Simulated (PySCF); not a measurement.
# PrH12O6 at 2 levels of theory: results, times and hardware

PrH12O6 has 19 atoms, and is taken here with a charge of +4 and with spin multiplicity 1. A run at the M06-L level (174 basis functions) finished in 28 s in PySCF, on 4 threads of an Arm Neoverse N1, building on an earlier run.

Neighbour distances: Pr–O 2.32 Å, O–H 0.99 Å. Single points with forces, computed with PySCF 2.14.0. Settings: Pr lcecp-2-SVP with ECP47, O def2-SVP, H def2-SVP (174 functions); density fitting; one f electron in the core, outside the multiplicity; started from an earlier run. Each run used 4 threads of an Arm Neoverse N1.

| Method | Energy (hartree) | HOMO–LUMO gap (eV) | Wall time |
| --- | --- | --- | --- |
| M06-L | −495.85064 | 5.50 | 28 s |
| TPSS | −495.94567 | 5.20 | 31 s |

No ratio is drawn from the two times, because of a start from an earlier run.

The M06-L run was launched with `OMP_NUM_THREADS=4 python run.py`.

Each time is the wall time of a single run on a host shared with other jobs, which makes it rough. The results hold for the settings shown, and need not be converged.
